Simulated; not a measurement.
# What PBE and r²SCAN cost for Al5P2

The system is a crystal of composition Al5P2. A run at the r²SCAN level (7 atoms, 12×12×12 k mesh) took 36 s, on 1 thread of an Intel Xeon 6975P-C (Granite Rapids).

Cell: 7 atoms, space group I-4m2, edges of 9.891 Å, angles of 157.2°, 157.2° and 32.4°, 20.66 Å³ per atom. Single points with forces and stress, computed with an electronic-structure code. Settings: a 12×12×12 k mesh; no spin polarisation. Hardware for each run: 1 thread of an Intel Xeon 6975P-C (Granite Rapids).

| Method | Basis | Gap (eV) | Pressure (GPa) | Largest force (eV/Å) | Wall time | Notes |
| --- | --- | --- | --- | --- | --- | --- |
| PBE | PAW, 420 eV | none | 0.0 | 0.007 | 2.6 min | also bands on a path, DOS, Bader charges, populations and fields on a grid |
| r²SCAN | PAW, 500 eV | none | −1.2 | 0.042 | 36 s |  |

No cost ratio is given, since the runs differ in settings.

The r²SCAN run was launched with `dft run input.yaml --threads 1 --pin off --max-ram 2560MiB --backend cpu --events-out ev --progress --plain --runs-dir out`.

Times are wall-clock times, each measured once on a shared host, where other jobs can slow it. The program was a development build of December 2026, and later builds may differ in speed. The results hold for the settings shown, and need not be converged.
